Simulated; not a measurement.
# Li6H5: results and run times by method

Li6H5 has 11 atoms, and is taken here with a charge of +1 and with spin multiplicity 1. A run at the CCSD(T)/def2-TZVPP level (184 basis functions) needed 21 s, on 4 threads of an Arm Neoverse V2, building on an earlier run. Every run below took under a minute.

Neighbour distances: Li–Li 2.52 to 2.74 Å, Li–H 1.73 to 1.99 Å. Single points, run with an electronic-structure code. Settings: no search from other starts; started from an earlier run. Each one ran with 4 threads of an Arm Neoverse V2.

| Method | Basis | Energy (hartree) | Correlation energy (hartree) | HOMO–LUMO gap (eV) | Wall time | Notes |
| --- | --- | --- | --- | --- | --- | --- |
| LDA | def2-TZVP (114 functions) | −47.14081 | – | 3.89 | 0.50 s |  |
| PBE-D4 | def2-TZVP (114 functions) | −47.87884 | – | 3.95 | 0.80 s | also forces |
| r²SCAN-D4 | def2-TZVP (114 functions) | −48.00235 | – | 4.75 | 1.4 s |  |
| HF | def2-TZVP (114 functions) | −47.52974 | – | 10.35 | 0.20 s |  |
| LC-ωPBE | def2-TZVP (114 functions) | −47.97258 | – | 9.97 | 0.80 s |  |
| r²SCANh-D4 | def2-TZVP (114 functions) | −48.00177 | – | 5.34 | 1.4 s |  |
| ωB97M-V | def2-TZVP (114 functions) | −47.96908 | – | 8.85 | 3.6 s |  |
| B2PLYP | def2-TZVP (114 functions) | −47.98212 | – | – | 1.2 s | no frozen orbitals |
| MP2 | def2-TZVP (114 functions) | −47.83503 | −0.30529 | – | 0.30 s | no frozen orbitals |
| RPA@PBE | def2-TZVP (114 functions) | −48.18664 | −0.67898 | – | 1.4 s | no frozen orbitals |
| CCSD(T) | def2-TZVPP (184 functions) | −47.94306 | −0.40676 | – | 21 s | no frozen orbitals |

No ratio to PBE-D4/def2-TZVP is drawn for the higher levels, since the runs differ in settings.

The CCSD(T)/def2-TZVPP run was launched with `dft run in.yaml --threads 4 --pin off --events-out ev --progress --plain --max-ram 3916MiB`.

Each time is the wall time of a single run on a host shared with other jobs, which makes it rough. The times of the program are those of a development build of December 2026. Results belong to these settings; their convergence is not shown here.
